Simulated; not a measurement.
# The cost of calculations on C54H36

C54H36 has 90 atoms, and is taken here with a charge of +1 and with spin multiplicity 2. A run at the PBE0-D4/def2-SVP level (936 basis functions) finished in 34 s, on one NVIDIA H100 GPU and 4 threads of an AMD EPYC 7R13 (Zen 3). Every run below took under a minute.

Neighbour distances: C–C 1.39 to 1.48 Å, C–H 1.10 Å. Single points, run with an electronic-structure code. Settings: def2-SVP (936 functions); unrestricted; no search from other starts; density fitting. Each run used one NVIDIA H100 GPU and 4 threads of an AMD EPYC 7R13 (Zen 3).

| Method | Energy (hartree) | Wall time | Notes |
| --- | --- | --- | --- |
| PBE-D4 | −2075.22733 | 12 s | started from an earlier run |
| BHLYP-D4 | −2076.54693 | 33 s | started from an earlier run |
| PBE0-D4 | −2075.38507 | 34 s |  |

No ratio to PBE-D4 is drawn for BHLYP-D4 or PBE0-D4, because of different settings or a start from an earlier run.

The PBE0-D4 run was launched with `dft run in.yaml --threads 4 --pin off --events-out ev --progress --plain --max-ram 46080MiB --backend cuda --devices 0, --max-vram 37GiB`.

Times are wall-clock times, each measured once on a host shared with other jobs, which makes it rough. Other jobs may have used the GPU too. The program was a development build of December 2026, and later builds may differ in speed. Results belong to these settings; their convergence is not shown here.
